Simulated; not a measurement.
# The cost of calculations on C5H6Cl2O2

C5H6Cl2O2 (SMILES OC1=CC(C(Cl)Cl)OC1) has 15 atoms, and is taken here as neutral and with spin multiplicity 1. A run at the CCSD(T)/def2-SVP level (164 basis functions) finished in 3.0 min, on 2 threads of an Intel Xeon at 2.5 GHz (Skylake/Cascade Lake). Every run below took under five minutes.

Neighbour distances include: C–Cl 1.79 to 1.80 Å, C–O 1.34 to 1.42 Å, C–C 1.34 to 1.54 Å, O–H 0.97 Å. Single points, computed with an electronic-structure code. Each one ran with 2 threads of an Intel Xeon at 2.5 GHz (Skylake/Cascade Lake).
- MP2 (def2-TZVPP, 385 functions; 17 frozen orbitals): 58 s; energy −1263.33624 hartree, correlation energy −1.65806 hartree
- CCSD(T) (def2-SVP, 164 functions; 17 frozen orbitals): 3.0 min; energy −1262.37340 hartree, correlation energy −1.40976 hartree

No cost ratio is given, since the runs differ in settings.

Another geometry was used too. Neighbour distances include: C–Cl 1.77 Å, C–O 1.34 to 1.42 Å, C–C 1.33 to 1.54 Å, O–H 0.97 Å. Single point, run with an electronic-structure code. Settings: def2-SVP (164 functions); no search from other starts. r²SCAN-D4 took 7.2 s on 2 threads of an Intel Xeon at 2.5 GHz (Skylake/Cascade Lake). Result: energy −1264.16584 hartree, HOMO–LUMO gap 5.44 eV.

The CCSD(T)/def2-SVP run was launched with `dft run input.yaml --threads 2 --pin off --max-ram 5220MiB --events-out events.jsonl --progress --plain --runs-dir runs`.

Times are wall-clock times, each measured once on a shared host, where other jobs can slow it. The times of the program are those of a development build of December 2026. Unless noted, its times include a search for a lower state from other starts. The results hold for the settings shown, and need not be converged.
